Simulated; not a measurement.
# How long does CCSD(T) take for CH3AlB?

CH3AlB has 6 atoms, and is taken here as neutral and with spin multiplicity 2. A run at the CCSD(T)/def2-TZVPP level (146 basis functions) took 32 s, on 2 threads of an Arm Neoverse V2.

Neighbour distances: Al–C 1.77 Å, B–C 1.44 Å, Al–H 1.56 Å, B–H 1.20 Å. Single points, computed with an electronic-structure code. Settings: def2-TZVPP (146 functions); unrestricted. Each run used 2 threads of an Arm Neoverse V2.

| Method | Energy (hartree) | Correlation energy (hartree) | Wall time | Notes |
| --- | --- | --- | --- | --- |
| PBE-D4 | −306.84705 | – | 2.9 s |  |
| r²SCAN-D4 | −307.01070 | – | 5.5 s |  |
| B3LYP-D4 | −307.11869 | – | 3.1 s |  |
| PBE0-D4 | −306.87576 | – | 3.1 s |  |
| ωB97M-V | −307.02255 | – | 11 s |  |
| CCSD(T) | −306.47443 | −0.35715 | 32 s | 7 frozen orbitals |

No ratio to PBE-D4 is drawn for the higher levels, because of different settings or searches for a lower state.

The CCSD(T) run was launched with `dft run in.yaml --threads 2 --pin off --events-out ev --progress --plain --max-ram 4352MiB`.

Each time is the wall time of a single run on a host shared with other jobs, which makes it rough. The program was a development build of December 2026, and later builds may differ in speed. Unless noted, its times include a search for a lower state from other starts. Results belong to these settings; their convergence is not shown here.
